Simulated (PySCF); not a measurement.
# Timings for C6H10O: BLYP and ωB97X

C6H10O (SMILES CC1=CCCCO1) has 17 atoms, and is taken here as neutral and with spin multiplicity 1. An NMR calculation at the ωB97X/cc-pVDZ level (148 basis functions) needed 20 s in PySCF, on 1 thread of an Arm Neoverse V2.

Neighbour distances: C–O 1.36 to 1.42 Å, C–C 1.33 to 1.53 Å, C–H 1.08 to 1.10 Å. NMR calculation, computed with PySCF 2.14.0 (with in-house routines). Settings: cc-pVDZ (148 functions); density fitting. ωB97X took 20 s on 1 thread of an Arm Neoverse V2. Result: mean C shielding 137.5 ppm, mean H shielding 29.35 ppm, HOMO–LUMO gap 11.80 eV.

The geometry is the same as above. Single point, run with PySCF 2.14.0 (with in-house routines). Settings: 6-31+G* (146 functions); density fitting. BLYP took 17 s on 1 thread of an Arm Neoverse V2. Result: energy −309.71664 hartree, HOMO–LUMO gap 4.51 eV, dipole 1.00 D.

Each time is the wall time of a single run on a shared host, where other jobs can slow it. Results belong to these settings; their convergence is not shown here.
